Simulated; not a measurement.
Timings for CH6NSi: PBE, CCSD(T) and more

CH6NSi has 9 atoms, and is taken here as neutral and with spin multiplicity 2. A run at the CCSD(T)/def2-TZVPP level (188 basis functions) finished in 2.5 min, on 4 threads of an AMD EPYC. Every run below took under five minutes.

Neighbour distances include: Si–N 1.73 Å, C–N 1.38 Å, Si–H 1.48 to 1.49 Å, N–H 1.01 Å. Single points, computed with an electronic-structure code. Settings: unrestricted. Each one ran with 4 threads of an AMD EPYC.

Method     Basis                       Energy (hartree)  Correlation energy (hartree)  Wall time  Notes
LDA        def2-TZVPP (188 functions)  −383.93729        –                             2.9 s
PBE-D4     def2-TZVPP (188 functions)  −385.68393        –                             4.9 s
B97M-V     def2-TZVPP (188 functions)  −385.87432        –                             14 s
r²SCAN-D4  def2-TZVPP (188 functions)  −385.87875        –                             8.0 s
HF         STO-3G (25 functions)       −380.18963        –                             0.31 s
B3LYP-D4   def2-TZVPP (188 functions)  −385.99991        –                             6.0 s
PBE0-D4    def2-TZVPP (188 functions)  −385.72552        –                             7.0 s
ωB97M-V    def2-TZVPP (188 functions)  −385.88328        –                             14 s
B2PLYP     def2-TZVPP (188 functions)  −385.75480        –                             7.5 s      7 frozen orbitals
MP2        def2-QZVPP (364 functions)  −385.30161        −0.52363                      26 s       7 frozen orbitals
RPA@PBE    def2-TZVPP (188 functions)  −385.59350        −0.87004                      9.0 s      7 frozen orbitals
CCSD(T)    def2-TZVPP (188 functions)  −385.31389        −0.55016                      2.5 min    7 frozen orbitals

No ratio to PBE-D4/def2-TZVPP is drawn for the higher levels, because of different settings or searches for a lower state.

The CCSD(T)/def2-TZVPP run was launched with:
    dft run in.yaml --threads 4 --pin off --events-out ev --progress --plain --max-ram 9574MiB

Times are wall-clock times, each measured once on a shared host, where other jobs can slow it. The program was a development build of December 2026, and later builds may differ in speed. Unless noted, its times include a search for a lower state from other starts. The results hold for the settings shown, and need not be converged.
